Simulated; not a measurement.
# SiPH5OF at 2 levels of theory: results, times and hardware

SiPH5OF (SMILES F[PH2+]O[SiH3]) has 9 atoms, and is taken here with a charge of +1 and with spin multiplicity 1. A run at the r²SCAN-D4/def2-SVP level (89 basis functions) needed 2.1 s, on 1 thread of an Intel Xeon Platinum 8259CL (Cascade Lake). Every run below took under ten seconds.

Neighbour distances include: P–F 1.57 Å, P–O 1.50 Å, Si–O 1.79 Å, P–H 1.38 Å. Single points, computed with an electronic-structure code. Each run used 1 thread of an Intel Xeon Platinum 8259CL (Cascade Lake).
- r²SCAN-D4 (def2-SVP, 89 functions; no search from other starts): 2.1 s; energy −808.21958 hartree, HOMO–LUMO gap 7.01 eV
- HF (STO-3G, 33 functions): 0.28 s; energy −797.08878 hartree

No ratio is drawn from the two times, since the runs differ in settings.

The r²SCAN-D4/def2-SVP run was launched with `dft run input.yaml --threads 1 --pin off --max-ram 2610MiB --events-out events.jsonl --progress --plain --runs-dir runs`.

Times are wall-clock times, each measured once on a host shared with other jobs, which makes it rough. The times of the program are those of a development build of December 2026. Unless noted, its times include a search for a lower state from other starts. The results hold for the settings shown, and need not be converged.
